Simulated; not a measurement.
AlBN at 3 levels of theory: results, times and hardware

AlBN (SMILES [B]=[N][Al]) has 3 atoms, and is taken here as neutral and with spin multiplicity 2. A run at the CCSD(T)/def2-TZVPP level (104 basis functions) finished in 7.8 s, on 1 thread of an Arm Neoverse V2. Every run below took under ten seconds.

Neighbour distances: Al–N 1.81 Å, B–N 1.28 Å. Single points, computed with an electronic-structure code. Settings: unrestricted. Each one ran with 1 thread of an Arm Neoverse V2.

Method   Basis                       Energy (hartree)  Correlation energy (hartree)  Dipole (D)  Wall time  Notes
PBE0     def2-TZVPD (117 functions)  −321.79471        –                             0.53        3.6 s      also forces
CCSD(T)  def2-TZVPP (104 functions)  −321.40158        −0.34203                      –           7.8 s      7 frozen orbitals

No cost ratio is given, since the runs differ in settings.

Another geometry was used too. Neighbour distances: Al–N 1.76 Å, B–N 1.27 Å. Single point, run with an electronic-structure code. Settings: def2-SVP (46 functions); unrestricted; no search from other starts. r²SCAN-D4 took 1.6 s on 1 thread of an Arm Neoverse V2. Result: energy −321.76116 hartree.

The CCSD(T)/def2-TZVPP run was launched with:
    dft run input.yaml --threads 1 --pin off --max-ram 2610MiB --events-out events.jsonl --progress --plain --runs-dir runs

Each time is the wall time of a single run on a shared host, where other jobs can slow it. The program was a development build of December 2026, and later builds may differ in speed. Unless noted, its times include a search for a lower state from other starts. The results hold for the settings shown, and need not be converged.
